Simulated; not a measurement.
# How long does r²SCAN take for C4H10CaO?

C4H10CaO has 16 atoms, and is taken here as neutral and with spin multiplicity 1. A run at the r²SCAN-D4/def2-SVP level (144 basis functions) took 12 s, on 2 threads of an AMD EPYC (Zen 3). Every run below took under a minute.

Neighbour distances include: Ca–O 1.86 Å, Ca–C 2.33 to 3.09 Å, C–C 1.52 to 1.53 Å, O–H 0.95 Å. Single points, run with an electronic-structure code. Each run used 2 threads of an AMD EPYC (Zen 3).
- r²SCAN-D4 (def2-SVP, 144 functions; no search from other starts): 12 s; energy −910.84092 hartree
- HF (STO-3G, 48 functions): 2.4 s; energy −899.12941 hartree

No cost ratio is given, since the runs differ in settings.

The r²SCAN-D4/def2-SVP run was launched with `dft run input.yaml --threads 2 --pin off --max-ram 4350MiB --events-out events.jsonl --progress --plain --runs-dir runs`.

Times are wall-clock times, each measured once on a shared host, where other jobs can slow it. The times of the program are those of a development build of December 2026. Unless noted, its times include a search for a lower state from other starts. The results hold for the settings shown, and need not be converged.
